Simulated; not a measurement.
# Timings for C3H12AsGa: PBE, CCSD(T) and more

C3H12AsGa has 17 atoms, and is taken here as neutral and with spin multiplicity 1. A run at the CCSD(T)/def2-TZVPP level needed 9.8 s, on one NVIDIA H100 GPU and 4 threads of an AMD EPYC 7R13 (Zen 3). Every run below took under a minute.

Neighbour distances: Ga–As 2.75 Å, Ga–C 1.99 Å, As–H 1.52 Å, C–H 1.10 Å. Single points, run with an electronic-structure code. Settings: def2-TZVPP.

| Method | Energy (hartree) | Dipole (D) | Wall time | Hardware | Notes |
| --- | --- | --- | --- | --- | --- |
| LDA | −4274.80202 | 2.61 | 5.6 s | 8 threads, Intel Xeon at 2.5 GHz (Skylake/Cascade Lake) | also forces |
| PBE-D4 | −4281.50969 | 2.54 | 6.8 s | 8 threads, Intel Xeon at 2.5 GHz (Skylake/Cascade Lake) | also forces |
| B97M-V | −4281.53431 | 2.59 | 20 s | 8 threads, Intel Xeon at 2.5 GHz (Skylake/Cascade Lake) | also forces |
| r²SCAN-D4 | −4282.21810 | 2.67 | 12 s | 8 threads, Intel Xeon at 2.5 GHz (Skylake/Cascade Lake) | also forces |
| B3LYP-D4 | −4282.44305 | 2.56 | 15 s | 8 threads, Intel Xeon at 2.5 GHz (Skylake/Cascade Lake) | also forces |
| PBE0-D4 | −4281.64326 | 2.69 | 16 s | 8 threads, Intel Xeon at 2.5 GHz (Skylake/Cascade Lake) | also forces |
| ωB97M-V | −4281.98653 | 2.63 | 29 s | 8 threads, Intel Xeon at 2.5 GHz (Skylake/Cascade Lake) | also forces |
| B2PLYP | −4281.44853 | – | 18 s | 8 threads, Intel Xeon at 2.5 GHz (Skylake/Cascade Lake) |  |
| MP2 | −4279.15153 | – | 13 s | 8 threads, Intel Xeon at 2.5 GHz (Skylake/Cascade Lake) |  |
| CCSD(T) | −4279.24798 | – | 9.8 s | 1 × NVIDIA H100 + 4 threads, AMD EPYC 7R13 (Zen 3) |  |

At the same numerical settings on the same kind of machine, r²SCAN-D4 took about 1.7 times as long as PBE-D4, and ωB97M-V about 4.3 times. No ratio to PBE-D4 is drawn for B2PLYP, MP2 or CCSD(T), since the runs differ in hardware or settings.

The MP2 run was launched with `dft run input.yaml --threads 8 --pin off --max-ram 18432MiB --backend cpu --events-out ev --progress --plain --runs-dir out`.

Each time is the wall time of a single run on a shared host, where other jobs can slow it. Other jobs may have used the GPU too. The program was a development build of December 2026, and later builds may differ in speed. Unless noted, its times include a search for a lower state from other starts. Results belong to these settings; their convergence is not shown here.
